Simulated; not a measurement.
Timings for AlSnSiH7O: BLYP, CCSD(T) and more

AlSnSiH7O (SMILES O[SiH2][AlH][SnH3]) has 11 atoms, and is taken here as neutral and with spin multiplicity 1. A run at the CCSD(T)/def2-TZVPP level (263 basis functions) took 3.2 min, on 4 threads of an Arm Neoverse V2. Every run below took under five minutes.

Neighbour distances include: Al–Sn 2.67 Å, Al–Si 2.47 Å, Si–O 1.66 Å, Sn–H 1.71 to 1.72 Å. Single points, run with an electronic-structure code. Settings: core potential. Hardware for each run: 4 threads of an Arm Neoverse V2.

Method     Basis                       Energy (hartree)  Correlation energy (hartree)  HOMO–LUMO gap (eV)  Dipole (D)  Wall time  Notes
BLYP-D4    def2-TZVPP (263 functions)  −825.65371        –                             2.72                –           2.2 s
revPBE-D4  def2-TZVPP (263 functions)  −825.64357        –                             2.76                –           2.0 s
B97M-V     def2-TZVPP (263 functions)  −825.56932        –                             3.00                –           9.0 s
r²SCAN-D4  def2-TZVPP (263 functions)  −825.70561        –                             3.11                1.01        4.8 s      also forces
BHLYP-D4   def2-TZVPP (263 functions)  −825.62193        –                             6.10                –           3.4 s
HSE06-D4   def2-TZVPP (263 functions)  −825.38955        –                             3.67                –           3.4 s
PBE0-D4    def2-TZVPP (263 functions)  −825.40853        –                             4.42                –           3.3 s
B2PLYP     def2-TZVPP (263 functions)  −825.21237        –                             –                   –           6.0 s      15 frozen orbitals
MP2        def2-QZVPP (489 functions)  −824.25784        −1.02754                      –                   –           21 s       15 frozen orbitals
RPA@PBE    def2-TZVPP (263 functions)  −824.43271        −1.29063                      –                   –           5.5 s      15 frozen orbitals
CCSD(T)    def2-TZVPP (263 functions)  −824.05960        −0.85075                      –                   –           3.2 min    15 frozen orbitals

With matching settings and hardware, B2PLYP/def2-TZVPP took about 2.7 times as long as BLYP-D4/def2-TZVPP, RPA@PBE/def2-TZVPP about 2.5 times and CCSD(T)/def2-TZVPP about 86 times. No ratio to BLYP-D4/def2-TZVPP is drawn for r²SCAN-D4/def2-TZVPP or MP2/def2-QZVPP, since the runs differ in settings.

The CCSD(T)/def2-TZVPP run was launched with:
    dft run in.yaml --threads 4 --pin off --events-out ev --progress --plain --max-ram 10444MiB

Each time is the wall time of a single run on a host shared with other jobs, which makes it rough. The program was a development build of December 2026, and later builds may differ in speed. Unless noted, its times include a search for a lower state from other starts. Results belong to these settings; their convergence is not shown here.
